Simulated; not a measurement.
# What PBE and HSE06 cost for Si12O23F

The system is a supercell of composition Si12O23F with a charge of +1 per cell. A run at the HSE06 level (36 atoms, 1×1×1 shifted k mesh) finished in 13 s, on 8 threads of an Intel Xeon Platinum 8488C (Sapphire Rapids), building on an earlier run.

Cell: 36 atoms, edges of 7.454, 7.454 and 10.042 Å, angles of 70.3°, 70.3° and 71.4°, 13.36 Å³ per atom. Single points with forces, run with an electronic-structure code. Settings: a 1×1×1 shifted k mesh; no spin polarisation. Each one ran with 8 threads of an Intel Xeon Platinum 8488C (Sapphire Rapids).
- PBE (plane waves to 550 eV with PAW (an earlier set)): 2.4 s; gap 5.72 eV, largest force 0.037 eV/Å
- r²SCAN (plane waves to 500 eV with PAW (an earlier set)): 3.1 s; gap 6.42 eV, largest force 0.318 eV/Å
- HSE06 (plane waves to 420 eV with PAW (an earlier set); started from an earlier run; also populations and analysis of states): 13 s; gap 7.61 eV, largest force 0.397 eV/Å

No ratio to PBE is drawn for r²SCAN or HSE06, since the runs differ in settings.

The HSE06 run was launched with `dft run input.yaml --threads 8 --pin off --max-ram 19783MiB --backend cpu --events-out ev --progress --plain --runs-dir out`.

Times are wall-clock times, each measured once on a host shared with other jobs, which makes it rough. The program was a development build of December 2026, and later builds may differ in speed. Gaps lie between the cell's highest filled and lowest empty level on the k mesh. The 1×1×1 mesh is coarse, and a denser one would cost more. The results hold for the settings shown, and need not be converged.
